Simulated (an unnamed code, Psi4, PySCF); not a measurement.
# The cost of calculations on GeHF

GeHF (SMILES [F][GeH]) has 3 atoms, and is taken here as neutral and with spin multiplicity 3, which need not be its ground state. A run at the CCSDTQ/cc-pVDZ level (46 basis functions) finished in 57 s in the unnamed code, on one NVIDIA H100 GPU and 2 threads of an AMD EPYC 7R13 (Zen 3).

Neighbour distances: Ge–F 1.76 Å, Ge–H 1.61 Å. Single points, run with the unnamed code. Settings: STO-3G (24 functions); unrestricted. Each one ran with 1 thread of an Arm Neoverse V1.

| Method | Energy (hartree) | Correlation energy (hartree) | Wall time | Notes |
| --- | --- | --- | --- | --- |
| PBE | −2151.44359 | – | 5.7 s |  |
| SVWN5 | −2147.89263 | – | 3.0 s |  |
| r²SCAN | −2151.96541 | – | 14 s |  |
| HF | −2150.25723 | – | 0.20 s |  |
| B3LYP | −2151.89182 | – | 2.5 s |  |
| HSE06 | −2151.61008 | – | 2.9 s |  |
| PBE0 | −2151.61646 | – | 2.5 s |  |
| B2PLYP | −2151.46725 | – | 2.4 s | 10 frozen orbitals |
| MP2 | −2150.29809 | −0.04086 | 0.34 s | 10 frozen orbitals |
| RPA@PBE | −2150.36911 | −0.21449 | 8.7 s | 10 frozen orbitals |
| CCSD(T) | −2150.31943 | −0.06220 | 0.56 s | 10 frozen orbitals |
| CCSDT | −2150.32062 | −0.06339 | 1.2 s | 10 frozen orbitals |
| CCSDT(Q) | −2150.32084 | −0.06361 | 1.6 s | 10 frozen orbitals |
| full CI | −2150.32062 | – | 1.0 s | 10 frozen orbitals |

No ratio to PBE is drawn for the higher levels, because of different settings or searches for a lower state. CCSDT(Q) lies 1.41 millihartree below CCSD(T).

The geometry is the same as above. Single points, run with Psi4 1.11. Settings: def2-TZVPP (93 functions); unrestricted.

| Method | Energy (hartree) | Correlation energy (hartree) | Dipole (D) | Hardware | Notes |
| --- | --- | --- | --- | --- | --- |
| PBE | −2177.01322 | – | 1.81 | 1 thread, Intel Xeon Platinum 8375C (Ice Lake) | also forces |
| HF | −2175.38521 | – | 2.54 | 1 thread, Intel Xeon 6975P-C (Granite Rapids) |  |
| HSE06 | −2177.06538 | – | 2.06 | 1 thread, Intel Xeon 6975P-C (Granite Rapids) | also forces |
| DSD-PBEP86 | −2176.47801 | – | – | 1 thread, Intel Xeon 6975P-C (Granite Rapids) | 10 frozen orbitals; density fitting for correlation |
| MP2 | −2175.84776 | −0.46255 | – | 1 thread, Intel Xeon 6975P-C (Granite Rapids) | 10 frozen orbitals |
| MP3 | −2175.84021 | −0.45499 | – | 1 thread, Intel Xeon 6975P-C (Granite Rapids) | 10 frozen orbitals |
| CCSD | −2175.85340 | −0.46819 | – | 1 thread, Intel Xeon 6975P-C (Granite Rapids) | 10 frozen orbitals |

MP2 gives 99 % of the correlation energy of CCSD.

Neighbour distances: Ge–F 1.76 Å, Ge–H 1.61 Å. Single points, run with the unnamed code.

| Method | Basis | Energy (hartree) | Correlation energy (hartree) | Wall time | Hardware | Notes |
| --- | --- | --- | --- | --- | --- | --- |
| PBE | cc-pVDZ (46 functions) | −2176.93138 | – | 0.78 s | 1 thread, AMD EPYC 7R13 (Zen 3) | unrestricted |
| BCCD(T) | cc-pVTZ (87 functions) | −2175.77299 | −0.35968 | 13 s | 1 × NVIDIA H100 + 2 threads, AMD EPYC 7R13 (Zen 3) | 15 frozen orbitals; restricted open-shell |
| CCSDTQ | cc-pVDZ (46 functions) | −2175.57723 | −0.27312 | 57 s | 1 × NVIDIA H100 + 2 threads, AMD EPYC 7R13 (Zen 3) | 15 frozen orbitals; unrestricted |

No ratio to PBE/cc-pVDZ is drawn for BCCD(T)/cc-pVTZ or CCSDTQ/cc-pVDZ, since the runs differ in hardware or settings.

Neighbour distances: Ge–F 1.76 Å, Ge–H 1.61 Å. Single points, run with PySCF 2.14.0. Settings: STO-6G (24 functions); unrestricted. Each run used 1 thread of an Arm Neoverse N1.

| Method | Energy (hartree) | Correlation energy (hartree) | Dipole (D) | Notes |
| --- | --- | --- | --- | --- |
| PBE | −2164.96117 | – | 0.17 |  |
| r²SCAN | −2165.49175 | – | 0.17 |  |
| B3LYP | −2165.40277 | – | 0.35 |  |
| B2PLYP | −2164.95751 | – | – | 10 frozen orbitals |
| MP2 | −2163.74953 | −0.03996 | – | 10 frozen orbitals |
| CISD | −2163.76721 | −0.05764 | – | 10 frozen orbitals |
| CCSD(T) | −2163.77043 | −0.06086 | – | 10 frozen orbitals |
| CCSDT | −2163.77156 | −0.06199 | – | 10 frozen orbitals |

CCSDT lies 1.13 millihartree below CCSD(T).

The CCSDTQ/cc-pVDZ run was launched with `dft run in.yaml --threads 2 --pin off --events-out ev --progress --plain --max-ram 24576MiB --backend cuda --devices 0, --max-vram 18GiB`.

Each time is the wall time of a single run on a shared host, where other jobs can slow it. Other jobs may have used the GPU too. The times of the unnamed code are those of a development build of December 2026. Unless noted, its times include a search for a lower state from other starts. Results belong to these settings; their convergence is not shown here.
